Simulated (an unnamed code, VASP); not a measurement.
# MgCdIn4S8: results and run times by method

The system is a periodic cell of composition MgCdIn4S8. A run at the HSE06 level (56 atoms, 1×1×1 k mesh) needed 23 s in the unnamed code, on one NVIDIA GB300 GPU and 8 threads of an Arm Neoverse V2.

Cell: 56 atoms, edges of 10.805 Å, angles of 90°, 22.53 Å³ per atom. Single point with forces, populations and analysis of states, computed with the unnamed code. Settings: plane waves to 420 eV with PAW; a 1×1×1 k mesh; no spin polarisation. HSE06 took 23 s on one NVIDIA GB300 GPU and 8 threads of an Arm Neoverse V2. Result: gap 2.74 eV, largest force 0.197 eV/Å.

The cell is the same as above. Single point with forces and stress, computed with VASP 6.6.1. Settings: plane waves to 500 eV with PAW (Cd, In_d, Mg, S); a 1×1×1 shifted k mesh; no spin polarisation; symmetry off. PBEsol result: gap 2.31 eV, pressure 0.0 GPa, largest force 0.043 eV/Å.

The HSE06 run was launched with `dft run in.yaml --threads 8 --pin off --max-ram 118750MiB --runs-dir r --events-out ev --progress --plain --backend cuda --devices 0,`.

Each time is the wall time of a single run on a shared host, where other jobs can slow it. Other jobs may have used the GPU too. The unnamed code was a development build of December 2026, and later builds may differ in speed. Gaps are read on the k mesh, which can miss the band edges. Results belong to these settings; their convergence is not shown here.
